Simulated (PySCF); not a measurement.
# C2H3BF3N: results and run times by method

C2H3BF3N has 10 atoms, and is taken here as neutral and with spin multiplicity 1. An NMR calculation at the B3LYP/pcSseg-1 level (134 basis functions) finished in 9.3 s in PySCF, on 1 thread of an Arm Neoverse V2. Every run below took under a minute.

Neighbour distances: B–F 1.36 Å, C–N 1.16 to 1.41 Å, B–C 1.76 Å, C–H 1.10 Å. NMR calculations, computed with PySCF 2.14.0 (with in-house routines). Settings: pcSseg-1 (134 functions); density fitting. Each one ran with 1 thread of an Arm Neoverse V2.

| Method | Mean C shielding (ppm) | Mean H shielding (ppm) | HOMO–LUMO gap (eV) | Wall time | Notes |
| --- | --- | --- | --- | --- | --- |
| B3LYP | 96.6 | 28.09 | 8.41 | 9.3 s |  |
| PBE0 | 101.1 | 27.97 | 9.02 | 13 s | also field gradients and fields on a grid |

No cost ratio is given, since the runs differ in settings.

Each time is the wall time of a single run on a shared host, where other jobs can slow it. The results hold for the settings shown, and need not be converged.
